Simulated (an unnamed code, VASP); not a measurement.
# What r²SCAN cost for BaBe2Te3

The system is a crystal of composition BaBe2Te3. A relaxation of cell and atoms at the r²SCAN+rVV10 level (6 atoms, 6×6×6 k mesh) finished in 41 min in VASP, with 1 MPI rank on an AMD EPYC (Zen 5).

Starting cell: 6 atoms, space group P6/mmm, edges of 6.950, 6.950 and 3.552 Å, angles of 90°, 90° and 120°, 24.76 Å³ per atom. Relaxation of cell and atoms, run with VASP 6.6.1. Settings: plane waves to 660 eV with PAW (Ba_sv, Be, Te); a 6×6×6 k mesh; no spin polarisation. r²SCAN+rVV10 took 41 min with 1 MPI rank on an AMD EPYC (Zen 5). Result: relaxed volume 25.87 Å³/atom, no gap.

The time of r²SCAN+rVV10 includes a first relaxation with PBE, which took 4.4 min.

Starting cell: 6 atoms, space group P6/mmm, edges of 7.133, 7.133 and 3.936 Å, angles of 90°, 90° and 120°, 28.90 Å³ per atom. Relaxation of cell and atoms, run with the unnamed code. Settings: plane waves to 420 eV with PAW; a 6×6×6 k mesh; no spin polarisation; PBEsol. Result: relaxed volume 24.76 Å³/atom, no gap.

Each step of the r²SCAN+rVV10 run was launched with `mpirun -np 1 vasp_std > vasp.out`.

Each time is the wall time of a single run on a shared host, where other jobs can slow it. The unnamed code was a development build of December 2026. The results hold for the settings shown, and need not be converged.
